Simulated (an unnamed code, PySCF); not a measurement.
# GaAlSiH5OCl: results and run times by method

GaAlSiH5OCl (SMILES [SiH3][O][Al]([Cl])[GaH2]) has 10 atoms, and is taken here as neutral and with spin multiplicity 1. A run at the CCSD(T)/def2-TZVPP level (275 basis functions) needed 73 s in the unnamed code, on 4 threads of an Intel Xeon 6975P-C (Granite Rapids).

Neighbour distances include: Ga–Al 2.50 Å, Al–Cl 2.11 Å, Si–O 1.63 Å, Al–O 1.68 Å. Single points, computed with the unnamed code. Each one ran with 4 threads of an Intel Xeon 6975P-C (Granite Rapids).

| Method | Basis | Energy (hartree) | Correlation energy (hartree) | HOMO–LUMO gap (eV) | Dipole (D) | Wall time | Notes |
| --- | --- | --- | --- | --- | --- | --- | --- |
| LDA | def2-TZVPP (275 functions) | −2988.12365 | – | 3.20 | – | 1.3 s |  |
| BLYP-D4 | def2-TZVPP (275 functions) | −2995.49750 | – | 3.30 | – | 1.8 s |  |
| B97M-V | def2-TZVPP (275 functions) | −2994.79240 | – | 3.70 | – | 5.5 s |  |
| r²SCAN-D4 | def2-TZVPP (275 functions) | −2995.30114 | – | 3.82 | 1.14 | 3.4 s | also forces |
| HSE06-D4 | def2-TZVPP (275 functions) | −2994.68551 | – | 4.44 | – | 3.3 s |  |
| PBE0-D4 | def2-TZVPP (275 functions) | −2994.71068 | – | 5.20 | – | 2.9 s |  |
| r²SCAN0-D4 | def2-TZVPP (275 functions) | −2995.25410 | – | 5.47 | – | 4.5 s |  |
| PBE-QIDH | def2-TZVPP (275 functions) | −2994.10364 | – | – | – | 5.5 s | 25 frozen orbitals |
| MP2 | def2-QZVPP (506 functions) | −2992.83701 | −1.14484 | – | – | 21 s | 25 frozen orbitals |
| RPA@PBE | def2-TZVPP (275 functions) | −2992.94591 | −1.41315 | – | – | 4.4 s | 25 frozen orbitals |
| CCSD(T) | def2-TZVPP (275 functions) | −2992.54332 | −0.92506 | – | – | 73 s | 25 frozen orbitals |

With matching settings and hardware, PBE-QIDH/def2-TZVPP took about 4.2 times as long as LDA/def2-TZVPP, RPA@PBE/def2-TZVPP about 3.4 times and CCSD(T)/def2-TZVPP about 56 times. No ratio to LDA/def2-TZVPP is drawn for r²SCAN-D4/def2-TZVPP or MP2/def2-QZVPP, since the runs differ in settings.

Neighbour distances include: Ga–Al 2.50 Å, Al–Cl 2.11 Å, Si–O 1.63 Å, Al–O 1.68 Å. Single points with forces, computed with PySCF 2.14.0. Settings: def2-SVP (125 functions). Each run used 1 thread of an Intel Xeon at 2.7 GHz.

| Method | Energy (hartree) | HOMO–LUMO gap (eV) | Dipole (D) |
| --- | --- | --- | --- |
| BP86 | −2995.08165 | 3.36 | 1.03 |
| TPSS | −2994.81177 | 3.63 | 1.06 |
| HF | −2990.92146 | 10.45 | 1.21 |
| PBE0 | −2994.00923 | 5.18 | 1.16 |

The CCSD(T)/def2-TZVPP run was launched with `dft run in.yaml --threads 4 --pin off --events-out ev --progress --plain --max-ram 10444MiB`.

Times are wall-clock times, each measured once on a host shared with other jobs, which makes it rough. The times of the unnamed code are those of a development build of December 2026. Unless noted, its times include a search for a lower state from other starts. Results belong to these settings; their convergence is not shown here.
